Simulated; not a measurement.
# GaSi2H4OF: results and run times by method

GaSi2H4OF has 9 atoms, and is taken here as neutral and with spin multiplicity 1. A run at the r²SCAN-D4/def2-SVP level (116 basis functions) needed 1.6 s, on 2 threads of an Intel Xeon 6975P-C (Granite Rapids). Every run below took under ten seconds.

Neighbour distances include: Ga–Si 2.43 to 2.70 Å, Ga–F 1.78 Å, Si–O 1.61 to 1.69 Å, Ga–H 1.61 Å. Single points, computed with an electronic-structure code. Hardware for each run: 2 threads of an Intel Xeon 6975P-C (Granite Rapids).
- r²SCAN-D4 (def2-SVP, 116 functions; no search from other starts): 1.6 s; energy −2680.65408 hartree, HOMO–LUMO gap 2.77 eV
- HF (STO-3G, 50 functions): 0.24 s; energy −2646.28848 hartree

No ratio is drawn from the two times, since the runs differ in settings.

The r²SCAN-D4/def2-SVP run was launched with `dft run input.yaml --threads 2 --pin off --max-ram 4350MiB --events-out events.jsonl --progress --plain --runs-dir runs`.

Times are wall-clock times, each measured once on a shared host, where other jobs can slow it. The program was a development build of December 2026, and later builds may differ in speed. Unless noted, its times include a search for a lower state from other starts. Results belong to these settings; their convergence is not shown here.
